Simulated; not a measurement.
How long does CCSD(T) take for CH8InNSi2?

CH8InNSi2 has 13 atoms, and is taken here with a charge of +1 and with spin multiplicity 2. A run at the CCSD(T)/def2-TZVPP level (308 basis functions) took 42 s, on one NVIDIA H100 GPU and 2 threads of an AMD EPYC 7R13 (Zen 3).

Neighbour distances include: In–C 2.18 Å, Si–Si 2.23 Å, Si–N 1.74 Å, C–N 1.46 Å. Single points, computed with an electronic-structure code. Settings: unrestricted; core potential. Hardware for each run: one NVIDIA H100 GPU and 2 threads of an AMD EPYC 7R13 (Zen 3).

Method     Basis                       Energy (hartree)  Correlation energy (hartree)  Wall time  Notes
PBE-D4     def2-TZVPP (308 functions)  −866.09300        –                             4.7 s
r²SCAN-D4  def2-TZVPP (308 functions)  −866.47189        –                             6.5 s
B3LYP-D4   def2-TZVPP (308 functions)  −866.63811        –                             4.7 s
PBE0-D4    def2-TZVPP (308 functions)  −866.15381        –                             4.4 s
ωB97M-V    def2-TZVPP (308 functions)  −866.35005        –                             17 s
B2PLYP     def2-TZVPP (308 functions)  −865.95842        –                             12 s       16 frozen orbitals
MP2        def2-QZVPP (576 functions)  −864.91890        −1.10857                      16 s       16 frozen orbitals
CCSD(T)    def2-TZVPP (308 functions)  −864.75833        −0.97220                      42 s       16 frozen orbitals

No ratio to PBE-D4/def2-TZVPP is drawn for the higher levels, because of different settings or searches for a lower state.

The CCSD(T)/def2-TZVPP run was launched with:
    dft run in.yaml --threads 2 --pin off --events-out ev --progress --plain --max-ram 20480MiB --backend cuda --devices 0, --max-vram 18GiB

Each time is the wall time of a single run on a host shared with other jobs, which makes it rough. Other jobs may have used the GPU too. The program was a development build of December 2026, and later builds may differ in speed. Unless noted, its times include a search for a lower state from other starts. Results belong to these settings; their convergence is not shown here.
